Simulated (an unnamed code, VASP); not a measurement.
# How long does r²SCAN take for MnCo14?

The system is a slab of composition MnCo14. A relaxation of the atoms at the r²SCAN level (15 atoms, 9×9×1 k mesh) needed 7.3 min in the unnamed code, on 4 threads of an Intel Xeon 6975P-C (Granite Rapids).

Starting cell: 15 atoms, edges of 4.289, 4.289 and 19.993 Å, angles of 90°, 90° and 120°. Relaxation of the atoms, computed with the unnamed code. Further output: populations and fields on a grid. Settings: plane waves to 500 eV with PAW (an earlier set); a 9×9×1 k mesh; spin-polarised. r²SCAN took 7.3 min on 4 threads of an Intel Xeon 6975P-C (Granite Rapids). Result: no gap, net moment 28.23 μB.

Another structure of this composition: 15 atoms, edges of 4.322, 4.322 and 20.053 Å, angles of 90°, 90° and 120°. Single point with forces, stress, populations and fields on a grid, computed with VASP 6.6.1. Settings: plane waves to 520 eV with PAW (Co, Mn_pv); a 9×9×1 k mesh; spin-polarised; PBE. Result: no gap, largest force 0.023 eV/Å, net moment 19.06 μB.

The r²SCAN run was launched with `dft run input.yaml --threads 4 --pin off --max-ram 12288MiB --backend cpu --events-out ev --progress --plain --runs-dir out`.

Each time is the wall time of a single run on a shared host, where other jobs can slow it. The unnamed code was a development build of December 2026, and later builds may differ in speed. With spin, its times can include a search for a lower state. Some runs may not have reached the lowest state. Results belong to these settings; their convergence is not shown here.
